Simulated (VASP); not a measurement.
# Mg: results and run times by method

The system is a crystal of composition Mg. A relaxation of cell and atoms at the r²SCAN level (2 atoms, 20×20×20 k mesh) finished in 57 min in VASP, with 1 MPI rank on an AMD EPYC (Zen 5).

Starting cell: 2 atoms, space group I4_1/amd, edges of 4.187 Å, angles of 97.4°, 97.4° and 137.8°, 22.99 Å³ per atom. Relaxations of cell and atoms, computed with VASP 6.6.1. Settings: a 20×20×20 k mesh; no spin polarisation.
- PBEsol (plane waves to 600 eV with PAW (Mg)): 20 min with 1 MPI rank on a virtual AMD Turin; relaxed volume 25.11 Å³/atom, no gap
- r²SCAN (plane waves to 660 eV with PAW (Mg)): 57 min with 1 MPI rank on an AMD EPYC (Zen 5); relaxed volume 24.82 Å³/atom, no gap

No ratio is drawn from the two times, since the runs differ in hardware and settings. The time of r²SCAN includes a first relaxation with PBE, which took 9.4 min. A busy host probably lengthened the run of PBEsol.

Each step of the r²SCAN run was launched with `mpirun -np 1 vasp_std > vasp.out`.

Times are wall-clock times, each measured once on a host shared with other jobs, which makes it rough. The results hold for the settings shown, and need not be converged.
